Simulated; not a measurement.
# How long does HSE06 take for ScZr31O64?

The system is a supercell of composition ScZr31O64 with a charge of −1 per cell. A run at the HSE06 level (96 atoms, 1×1×1 k mesh) finished in 3.0 min, on 8 threads of an Arm Neoverse V2, building on an earlier run.

Cell: 96 atoms, edges of 10.241, 10.241 and 10.568 Å, angles of 90°, 11.55 Å³ per atom. Single points with forces, run with an electronic-structure code. Settings: a 1×1×1 k mesh; no spin polarisation. Each run used 8 threads of an Arm Neoverse V2.
- PBE (plane waves to 420 eV with PAW (an earlier set); started from an earlier run): 7.6 s; gap 4.02 eV, largest force 0.023 eV/Å
- r²SCAN (plane waves to 500 eV with PAW (an earlier set)): 18 s; gap 4.56 eV, largest force 0.065 eV/Å
- HSE06 (plane waves to 420 eV with PAW (an earlier set); started from an earlier run; also populations and analysis of states): 3.0 min; gap 5.68 eV, largest force 0.150 eV/Å

No ratio to PBE is drawn for r²SCAN or HSE06, since the runs differ in settings. The gap is 1.66 eV wider with HSE06 than with PBE.

The HSE06 run was launched with `dft run input.yaml --threads 8 --pin off --max-ram 19783MiB --backend cpu --events-out ev --progress --plain --runs-dir out`.

Times are wall-clock times, each measured once on a shared host, where other jobs can slow it. The times of the program are those of a development build of December 2026. Gaps lie between the cell's highest filled and lowest empty level on the k mesh. Results belong to these settings; their convergence is not shown here.
